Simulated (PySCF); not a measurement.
# CH5ClNaSi: results and run times by method

CH5ClNaSi has 9 atoms, and is taken here with a charge of +1 and with spin multiplicity 1. A run at the ωB97X-D3(BJ)/def2-TZVPD level (206 basis functions) finished in 13 s in PySCF, on 1 thread of an Arm Neoverse N1.

Neighbour distances include: Si–Cl 2.17 Å, Na–Cl 2.59 Å, Si–C 1.85 Å, Si–H 1.48 to 1.49 Å. Single points, computed with PySCF 2.14.0 (with in-house routines). Settings: density fitting. Each one ran with 1 thread of an Arm Neoverse N1.
- BP86-D3(BJ) (ma-def2-TZVP, 183 functions): 15 s; energy −953.10020 hartree, HOMO–LUMO gap 5.73 eV
- r²SCAN-D3(BJ) (aug-cc-pVDZ, 149 functions): 25 s; energy −952.86946 hartree, HOMO–LUMO gap 6.58 eV
- ωB97X-D3(BJ) (def2-TZVPD, 206 functions): 13 s; energy −953.09438 hartree, HOMO–LUMO gap 11.18 eV

No ratio to BP86-D3(BJ)/ma-def2-TZVP is drawn for r²SCAN-D3(BJ)/aug-cc-pVDZ or ωB97X-D3(BJ)/def2-TZVPD, since the runs differ in settings.

Times are wall-clock times, each measured once on a shared host, where other jobs can slow it. Results belong to these settings; their convergence is not shown here.
